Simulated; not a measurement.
# The cost of calculations on C4H15NSiZn

C4H15NSiZn has 22 atoms, and is taken here as neutral and with spin multiplicity 1. A run at the CCSD(T)/def2-TZVPP level finished in 39 s, on one NVIDIA H100 GPU and 5 threads of an AMD EPYC 7R13 (Zen 3).

Neighbour distances include: Zn–N 2.34 Å, Zn–C 1.98 to 1.99 Å, Si–N 1.77 Å, C–C 1.53 Å. Single points, run with an electronic-structure code. Settings: def2-TZVPP. Each run used one NVIDIA H100 GPU and 5 threads of an AMD EPYC 7R13 (Zen 3).

| Method | Energy (hartree) | Dipole (D) | Wall time | Notes |
| --- | --- | --- | --- | --- |
| PBE-D4 | −2284.47915 | 2.99 | 2.6 s | also forces |
| r²SCAN-D4 | −2285.01907 | 3.08 | 3.0 s | also forces |
| B3LYP-D4 | −2285.30758 | 3.08 | 2.5 s | also forces |
| PBE0-D4 | −2284.56296 | 3.09 | 2.5 s | also forces |
| ωB97M-V | −2284.93618 | 3.14 | 3.6 s | also forces |
| B2PLYP | −2284.68089 | – | 3.2 s |  |
| MP2 | −2283.40096 | – | 2.5 s |  |
| CCSD(T) | −2283.45788 | – | 39 s |  |

No ratio to PBE-D4 is drawn for the higher levels, because of different settings or a GPU on a shared host.

Times are wall-clock times, each measured once on a shared host, where other jobs can slow it. Other jobs may have used the GPU too. The times of the program are those of a development build of December 2026. Unless noted, its times include a search for a lower state from other starts. Results belong to these settings; their convergence is not shown here.
